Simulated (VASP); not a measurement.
# The cost of calculations on Mg5Cd3O8

The system is a periodic cell of composition Mg5Cd3O8. A run at the HSE06 level (64 atoms, 1×1×1 k mesh) took 11 min in VASP, on one NVIDIA H100 GPU and 1 MPI rank on an AMD EPYC 7R13 (Zen 3).

Cell: 64 atoms, space group P1, edges of 8.855 Å, angles of 90°, 10.85 Å³ per atom. Single points with forces and stress, computed with VASP 6.6.1. Settings: plane waves to 520 eV with PAW (Cd, Mg, O); no spin polarisation.

| Method | k mesh | Gap (eV) | Pressure (GPa) | Largest force (eV/Å) | Wall time | Hardware | Notes |
| --- | --- | --- | --- | --- | --- | --- | --- |
| PBEsol | 1×1×1 shifted | 2.35 | 0.6 | 0.133 | 48 min | 1 MPI rank, AMD EPYC 7R43 (Zen 3) | symmetry off |
| HSE06 | 1×1×1 | 2.61 | 0.2 | 0.130 | 11 min | 1 × NVIDIA H100 + 1 MPI rank, AMD EPYC 7R13 (Zen 3) | PRECFOCK = Fast |

No cost ratio is given, since the runs differ in hardware and settings. The time of HSE06 includes a first step with PBE, which took 2.3 min. A busy host probably lengthened the run of HSE06.

Each step of the HSE06 run was launched with `mpirun -np 1 vasp_gam > vasp.out`.

Times are wall-clock times, each measured once on a host shared with other jobs, which makes it rough. Other jobs may have used the GPU too. Gaps are read on the k mesh, which can miss the band edges. The 1×1×1 mesh is coarse, and a denser one would cost more. The results hold for the settings shown, and need not be converged.
